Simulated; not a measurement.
# The cost of calculations on CH7Ga2N

CH7Ga2N (SMILES [CH3][GaH][GaH][NH2]) has 11 atoms, and is taken here as neutral and with spin multiplicity 1. A run at the CCSD(T)/def2-TZVPP level (256 basis functions) needed 6.3 min, on 4 threads of an Arm Neoverse V1. Every run below took under ten minutes.

Neighbour distances include: Ga–Ga 2.47 Å, Ga–N 1.82 Å, Ga–C 1.98 Å, Ga–H 1.58 to 1.59 Å. Single points, run with an electronic-structure code. Each run used 4 threads of an Arm Neoverse V1.

| Method | Basis | Energy (hartree) | Correlation energy (hartree) | HOMO–LUMO gap (eV) | Dipole (D) | Wall time | Notes |
| --- | --- | --- | --- | --- | --- | --- | --- |
| LDA | def2-TZVPP (256 functions) | −3939.91537 | – | 3.17 | – | 1.8 s |  |
| revPBE-D4 | def2-TZVPP (256 functions) | −3946.54440 | – | 3.36 | – | 2.9 s |  |
| B97M-V | def2-TZVPP (256 functions) | −3946.08896 | – | 3.62 | – | 14 s |  |
| r²SCAN-D4 | def2-TZVPP (256 functions) | −3946.75763 | – | 3.75 | 1.15 | 7.0 s | also forces |
| CAM-B3LYP-D4 | def2-TZVPP (256 functions) | −3947.02881 | – | 7.23 | – | 6.0 s |  |
| HSE06-D4 | def2-TZVPP (256 functions) | −3946.21009 | – | 4.33 | – | 5.5 s |  |
| PBE0-D4 | def2-TZVPP (256 functions) | −3946.21753 | – | 5.09 | – | 5.5 s |  |
| B2PLYP | def2-TZVPP (256 functions) | −3946.01858 | – | – | – | 8.5 s | 20 frozen orbitals |
| MP2 | def2-QZVPP (502 functions) | −3944.41144 | −1.38169 | – | – | 38 s | 20 frozen orbitals |
| RPA@PBE | def2-TZVPP (256 functions) | −3944.24843 | −1.38362 | – | – | 10 s | 20 frozen orbitals |
| CCSD(T) | def2-TZVPP (256 functions) | −3943.86237 | −0.91827 | – | – | 6.3 min | 20 frozen orbitals |

At the same numerical settings on the same kind of machine, B2PLYP/def2-TZVPP took about 4.7 times as long as LDA/def2-TZVPP, RPA@PBE/def2-TZVPP about 5.5 times and CCSD(T)/def2-TZVPP about 210 times. No ratio to LDA/def2-TZVPP is drawn for r²SCAN-D4/def2-TZVPP or MP2/def2-QZVPP, since the runs differ in settings.

The CCSD(T)/def2-TZVPP run was launched with `dft run in.yaml --threads 4 --pin off --events-out ev --progress --plain --max-ram 10444MiB`.

Times are wall-clock times, each measured once on a host shared with other jobs, which makes it rough. The program was a development build of December 2026, and later builds may differ in speed. Unless noted, its times include a search for a lower state from other starts. The results hold for the settings shown, and need not be converged.
